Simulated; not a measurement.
Timings for C3H11BSi: PBE, CCSD(T) and more

C3H11BSi (SMILES BCC[SiH2]C) has 16 atoms, and is taken here as neutral and with spin multiplicity 1. A run at the CCSD(T)/def2-TZVPP level (320 basis functions) needed 15 min, on 4 threads of an Arm Neoverse V2.

Neighbour distances include: Si–C 1.87 to 1.88 Å, C–C 1.53 Å, B–C 1.55 Å, Si–H 1.49 Å. Single points, run with an electronic-structure code. Each run used 4 threads of an Arm Neoverse V2.

Method     Basis                       Energy (hartree)  Correlation energy (hartree)  HOMO–LUMO gap (eV)  Dipole (D)  Wall time  Notes
PBE-D4     def2-TZVPP (320 functions)  −434.95601        –                             4.33                0.73        3.2 s      also forces
r²SCAN-D4  def2-TZVPP (320 functions)  −435.20434        –                             5.01                0.72        6.0 s      also forces
B3LYP-D4   def2-TZVPP (320 functions)  −435.38514        –                             6.19                0.67        6.5 s      also forces
PBE0-D4    def2-TZVPP (320 functions)  −435.02239        –                             6.63                –           3.7 s
ωB97X-V    def2-TZVPP (320 functions)  −435.24564        –                             11.20               –           9.5 s
B2PLYP     def2-TZVPP (320 functions)  −435.05605        –                             –                   –           6.5 s      9 frozen orbitals
MP2        def2-QZVPP (628 functions)  −434.50420        −0.80871                      –                   –           36 s       9 frozen orbitals
CCSD(T)    def2-TZVPP (320 functions)  −434.54013        −0.86074                      –                   –           15 min     9 frozen orbitals

At the same numerical settings on the same kind of machine, r²SCAN-D4/def2-TZVPP took about 1.9 times as long as PBE-D4/def2-TZVPP, and B3LYP-D4/def2-TZVPP about 2.0 times. No ratio to PBE-D4/def2-TZVPP is drawn for the other higher levels, since the runs differ in settings.

The CCSD(T)/def2-TZVPP run was launched with:
    dft run in.yaml --threads 4 --pin off --events-out ev --progress --plain --max-ram 10444MiB

Times are wall-clock times, each measured once on a shared host, where other jobs can slow it. The times of the program are those of a development build of December 2026. Unless noted, its times include a search for a lower state from other starts. The results hold for the settings shown, and need not be converged.
